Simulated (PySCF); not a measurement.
# What WP04 and PBE0 cost for C6H10N2Si

C6H10N2Si (SMILES N[SiH](N)c1ccccc1) has 19 atoms, and is taken here as neutral and with spin multiplicity 1. An NMR calculation at the PBE0/pcSseg-1 level (210 basis functions) took 69 s in PySCF, on 1 thread of an Arm Neoverse N1.

Neighbour distances include: Si–N 1.73 Å, Si–C 1.88 Å, C–C 1.39 to 1.40 Å, Si–H 1.50 Å. NMR calculations, computed with PySCF 2.14.0 (with in-house routines). Settings: pcSseg-1 (210 functions); density fitting. Each run used 1 thread of an Arm Neoverse N1.

| Method | Mean C shielding (ppm) | Mean H shielding (ppm) | HOMO–LUMO gap (eV) | Wall time | Notes |
| --- | --- | --- | --- | --- | --- |
| PBE0 | 46.3 | 26.47 | 6.50 | 69 s | continuum solvent, dimethylsulfoxide |
| WP04 | 35.2 | 27.29 | 5.58 | 67 s |  |

No cost ratio is given, since the runs differ in settings.

Times are wall-clock times, each measured once on a host shared with other jobs, which makes it rough. Results belong to these settings; their convergence is not shown here.
